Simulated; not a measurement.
# How long does CCSD(T) take for LiAlH?

LiAlH has 3 atoms, and is taken here as neutral and with spin multiplicity 2. A run at the CCSD(T)/def2-QZVPP level (135 basis functions) finished in 58 s, on 4 threads of an Arm Neoverse V1. Every run below took under a minute.

Neighbour distances: Li–Al 2.64 Å, Al–H 1.63 Å. The geometry need not be a minimum. Single points, run with an electronic-structure code.

| Method | Basis | Energy (hartree) | Correlation energy (hartree) | Wall time | Hardware | Notes |
| --- | --- | --- | --- | --- | --- | --- |
| LDA | cc-pVDZ (37 functions) | −249.27222 | – | 1.5 s | 1 thread, Arm Neoverse V1 | unrestricted |
| PBE | cc-pVDZ (37 functions) | −250.32024 | – | 3.2 s | 1 thread, Arm Neoverse V1 | unrestricted |
| r²SCAN | cc-pVDZ (37 functions) | −250.44827 | – | 7.5 s | 1 thread, Arm Neoverse V1 | unrestricted |
| HF | cc-pVDZ (37 functions) | −249.90087 | – | 0.57 s | 1 thread, Arm Neoverse V1 | unrestricted |
| B3LYP | cc-pVDZ (37 functions) | −250.51389 | – | 3.4 s | 1 thread, Arm Neoverse V1 | unrestricted |
| PBE0 | cc-pVDZ (37 functions) | −250.34991 | – | 2.0 s | 1 thread, Arm Neoverse V1 | unrestricted |
| ωB97M-V | cc-pVDZ (37 functions) | −250.44939 | – | 11 s | 1 thread, Arm Neoverse V1 | unrestricted |
| B2PLYP | cc-pVDZ (37 functions) | −250.34461 | – | 2.2 s | 1 thread, Arm Neoverse V1 | 6 frozen orbitals; unrestricted |
| MP2 | cc-pVDZ (37 functions) | −249.95812 | −0.06208 | 0.18 s | 1 thread, Intel Xeon at 2.6 GHz | 6 frozen orbitals; restricted open-shell; no search from other starts |
| RPA@PBE | cc-pVDZ (37 functions) | −250.04198 | −0.15149 | 5.5 s | 1 thread, Arm Neoverse V1 | 6 frozen orbitals; unrestricted |
| MRCISD+Q(3,3) | cc-pVDZ (37 functions) | −249.98452 | – | 1.6 s | 1 thread, Arm Neoverse V1 | frozen core; restricted open-shell |
| CCSD(T) | cc-pVDZ (37 functions) | −249.98222 | −0.08136 | 2.7 s | 1 thread, Arm Neoverse V1 | 6 frozen orbitals; unrestricted |
| CCSD(T) | def2-QZVPP (135 functions) | −250.00954 | −0.09692 | 58 s | 4 threads, Arm Neoverse V1 | 6 frozen orbitals; unrestricted |
| CCSDT | 6-31++G** (48 functions) | −249.96173 | −0.08056 | 36 s | 1 thread, Arm Neoverse V2 | 6 frozen orbitals; restricted open-shell; also forces |
| CCSDT(Q) | cc-pVDZ (37 functions) | −249.98300 | −0.08213 | 7.5 s | 1 thread, Arm Neoverse V1 | 6 frozen orbitals; unrestricted |
| full CI | cc-pVDZ (37 functions) | −249.98301 | – | 15 s | 1 thread, Arm Neoverse V1 | 6 frozen orbitals; restricted open-shell |

No ratio to PBE/cc-pVDZ is drawn for the higher levels, because of different hardware or settings or searches for a lower state. CCSDT(Q)/cc-pVDZ lies 0.78 millihartree below CCSD(T)/cc-pVDZ.

The CCSD(T)/def2-QZVPP run was launched with `dft run in.yaml --threads 4 --pin off --events-out ev --progress --plain --max-ram 9574MiB`.

Times are wall-clock times, each measured once on a host shared with other jobs, which makes it rough. The times of the program are those of a development build of December 2026. Unless noted, its times include a search for a lower state from other starts. The results hold for the settings shown, and need not be converged.
